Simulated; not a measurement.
# Sn4H8 at 6 levels of theory: results, times and hardware

Sn4H8 has 12 atoms, and is taken here as neutral and with spin multiplicity 1. A run at the CCSD(T)/def2-SVP level (144 basis functions) needed 69 s, on 4 threads of an Arm Neoverse V1, building on an earlier run. Every run below took under five minutes.

Neighbour distances: Sn–Sn 2.91 Å, Sn–H 1.75 to 1.96 Å. Single points, run with an electronic-structure code. Settings: no search from other starts; core potential; started from an earlier run. Each run used 4 threads of an Arm Neoverse V1.

| Method | Basis | Energy (hartree) | Correlation energy (hartree) | HOMO–LUMO gap (eV) | Dipole (D) | Wall time | Notes |
| --- | --- | --- | --- | --- | --- | --- | --- |
| PBE-D4 | def2-TZVP (248 functions) | −861.97391 | – | 2.57 | 1.66 | 4.6 s | also forces |
| r²SCAN-D4 | def2-TZVP (248 functions) | −862.30174 | – | 2.87 | – | 9.0 s |  |
| LC-ωPBE | def2-TZVP (248 functions) | −862.08516 | – | 8.05 | – | 5.5 s |  |
| PBE0-D4 | def2-TZVP (248 functions) | −862.00545 | – | 4.03 | – | 7.5 s |  |
| ωB97M-V | def2-TZVP (248 functions) | −861.74582 | – | 7.52 | – | 21 s |  |
| CCSD(T) | def2-SVP (144 functions) | −858.51704 | −0.55276 | – | – | 69 s | 16 frozen orbitals |

No ratio to PBE-D4/def2-TZVP is drawn for the higher levels, since the runs differ in settings.

The CCSD(T)/def2-SVP run was launched with `dft run in.yaml --threads 4 --pin off --events-out ev --progress --plain --max-ram 4787MiB`.

Times are wall-clock times, each measured once on a host shared with other jobs, which makes it rough. The times of the program are those of a development build of December 2026. The results hold for the settings shown, and need not be converged.
